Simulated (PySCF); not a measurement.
What CAM-B3LYP and PBE0 cost for C3H10N2Si

C3H10N2Si (SMILES [SiH3]C1CCNN1) has 16 atoms, and is taken here as neutral and with spin multiplicity 1. An NMR calculation at the PBE0/pcSseg-1 level (159 basis functions) took 38 s in PySCF, on 1 thread of an Arm Neoverse N1. Every run below took under five minutes.

Neighbour distances include: Si–C 1.91 Å, N–N 1.47 Å, C–N 1.49 Å, C–C 1.56 to 1.59 Å. TDDFT calculation with polarisability and fields on a grid, computed with PySCF 2.14.0 (with in-house routines). Settings: def2-SVPD (204 functions); density fitting. CAM-B3LYP (5 singlets and 2 triplets) took 63 s on 1 thread of an Arm Neoverse N1. Result: lowest singlet excitation 6.22 eV, HOMO–LUMO gap 8.99 eV.

The geometry is the same as above. NMR calculation with field gradients and fields on a grid, computed with PySCF 2.14.0 (with in-house routines). Settings: pcSseg-1 (159 functions); density fitting. PBE0 took 38 s on 1 thread of an Arm Neoverse N1. Result: mean C shielding 136.9 ppm, mean H shielding 28.01 ppm, HOMO–LUMO gap 6.68 eV.

Times are wall-clock times, each measured once on a shared host, where other jobs can slow it. The results hold for the settings shown, and need not be converged.
